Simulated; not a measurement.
# The cost of calculations on SnAsPH5

SnAsPH5 (SMILES [PH2][Sn][AsH3]) has 8 atoms, and is taken here as neutral and with spin multiplicity 2. A run at the CCSD(T)/def2-SVP level (101 basis functions) needed 30 s, on 2 threads of an Arm Neoverse V2. Every run below took under a minute.

Neighbour distances: Sn–As 2.88 Å, Sn–P 2.65 Å, As–H 1.52 Å, P–H 1.43 Å. Single points, run with an electronic-structure code. Settings: unrestricted; core potential. Each run used 2 threads of an Arm Neoverse V2.

| Method | Basis | Energy (hartree) | Correlation energy (hartree) | Wall time | Notes |
| --- | --- | --- | --- | --- | --- |
| MP2 | def2-TZVPP (210 functions) | −2791.94244 | −0.74375 | 11 s | 18 frozen orbitals |
| CCSD(T) | def2-SVP (101 functions) | −2791.31184 | −0.51811 | 30 s | 18 frozen orbitals |

No ratio is drawn from the two times, since the runs differ in settings.

Another geometry was used too. Neighbour distances: Sn–As 2.68 Å, Sn–P 2.54 Å, As–H 1.48 to 1.49 Å, P–H 1.38 to 1.39 Å. Single point, run with an electronic-structure code. Settings: def2-SVP (101 functions); unrestricted; no search from other starts; core potential. r²SCAN-D4 took 3.6 s on 2 threads of an Arm Neoverse V2. Result: energy −2794.16778 hartree.

The CCSD(T)/def2-SVP run was launched with `dft run input.yaml --threads 2 --pin off --max-ram 4350MiB --events-out events.jsonl --progress --plain --runs-dir runs`.

Each time is the wall time of a single run on a host shared with other jobs, which makes it rough. The times of the program are those of a development build of December 2026. Unless noted, its times include a search for a lower state from other starts. Results belong to these settings; their convergence is not shown here.
